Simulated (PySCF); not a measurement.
# Timings for C8H10Ge: ωB97X-D and PBE0

C8H10Ge (SMILES C=[CH][GeH2][c]1ccccc1) has 19 atoms, and is taken here as neutral and with spin multiplicity 1. An NMR calculation at the PBE0/pcSseg-1 level (227 basis functions) took 79 s in PySCF, on 1 thread of an Arm Neoverse N1. Every run below took under five minutes.

Neighbour distances: Ge–C 1.94 to 1.95 Å, C–C 1.34 to 1.40 Å, Ge–H 1.54 Å, C–H 1.09 to 1.10 Å. NMR calculations, computed with PySCF 2.14.0 (with in-house routines). Settings: pcSseg-1 (227 functions); density fitting. Each run used 1 thread of an Arm Neoverse N1.
- PBE0 (continuum solvent, dimethylsulfoxide; also field gradients): 79 s; mean C shielding 44.9 ppm, mean H shielding 24.51 ppm, HOMO–LUMO gap 6.81 eV
- ωB97X-D: 96 s; mean C shielding 44.9 ppm, mean H shielding 24.81 ppm, HOMO–LUMO gap 10.27 eV

No ratio is drawn from the two times, since the runs differ in settings.

Times are wall-clock times, each measured once on a shared host, where other jobs can slow it. Results belong to these settings; their convergence is not shown here.
